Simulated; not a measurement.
# Timings for AuIn2: PBE and r²SCAN

The system is a crystal of composition AuIn2. A relaxation of cell and atoms at the r²SCAN level (6 atoms, 8×8×8 k mesh) needed 7.7 min, on 1 thread of an Arm Neoverse V1.

Starting cell: 6 atoms, space group I4/mcm, edges of 5.873 Å, angles of 103.2°, 103.2° and 122.9°, 24.90 Å³ per atom. Relaxation of cell and atoms, run with an electronic-structure code. Settings: plane waves to 500 eV with PAW; an 8×8×8 k mesh; no spin polarisation. r²SCAN took 7.7 min on 1 thread of an Arm Neoverse V1. Result: relaxed volume 22.23 Å³/atom, no gap.

Starting cell: 6 atoms, space group I4/mcm, edges of 5.662 Å, angles of 104.2°, 104.2° and 120.7°, 22.61 Å³ per atom. Relaxation of cell and atoms, run with an electronic-structure code. Settings: plane waves to 420 eV with PAW; a 4×4×4 k mesh; no spin polarisation. PBE took 20 s on 1 thread of an Intel Xeon 6975P-C (Granite Rapids). Result: relaxed volume 23.38 Å³/atom, no gap.

The r²SCAN run was launched with `dft run input.yaml --threads 1 --pin off --max-ram 2560MiB --backend cpu --events-out ev --progress --plain --runs-dir out`.

Times are wall-clock times, each measured once on a shared host, where other jobs can slow it. The program was a development build of December 2026, and later builds may differ in speed. Results belong to these settings; their convergence is not shown here.
